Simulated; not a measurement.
# CH3NaSi: results and run times by method

CH3NaSi (SMILES C[Si][Na]) has 6 atoms, and is taken here as neutral and with spin multiplicity 3, which need not be its ground state. A run at the CCSD(T)/def2-TZVPP level (147 basis functions) finished in 50 s, on 2 threads of an Arm Neoverse V2. Every run below took under a minute.

Neighbour distances: Na–Si 2.72 Å, Si–C 1.93 Å, C–H 1.09 Å. Single points, run with an electronic-structure code. Settings: unrestricted. Each run used 2 threads of an Arm Neoverse V2.
- PBE0 (def2-TZVPD, 142 functions; also forces): 4.2 s; energy −491.37893 hartree, dipole 6.34 D
- CCSD(T) (def2-TZVPP, 147 functions; 7 frozen orbitals): 50 s; energy −490.85934 hartree, correlation energy −0.48614 hartree

No ratio is drawn from the two times, since the runs differ in settings.

Another geometry was used too. Neighbour distances: Na–Si 2.74 Å, Si–C 1.92 Å, C–H 1.09 Å. Single point, computed with an electronic-structure code. Settings: def2-SVP (62 functions); unrestricted; no search from other starts. r²SCAN-D4 took 1.5 s on 2 threads of an Arm Neoverse V2. Result: energy −491.36434 hartree.

The CCSD(T)/def2-TZVPP run was launched with `dft run input.yaml --threads 2 --pin off --max-ram 4350MiB --events-out events.jsonl --progress --plain --runs-dir runs`.

Each time is the wall time of a single run on a shared host, where other jobs can slow it. The program was a development build of December 2026, and later builds may differ in speed. Unless noted, its times include a search for a lower state from other starts. Results belong to these settings; their convergence is not shown here.
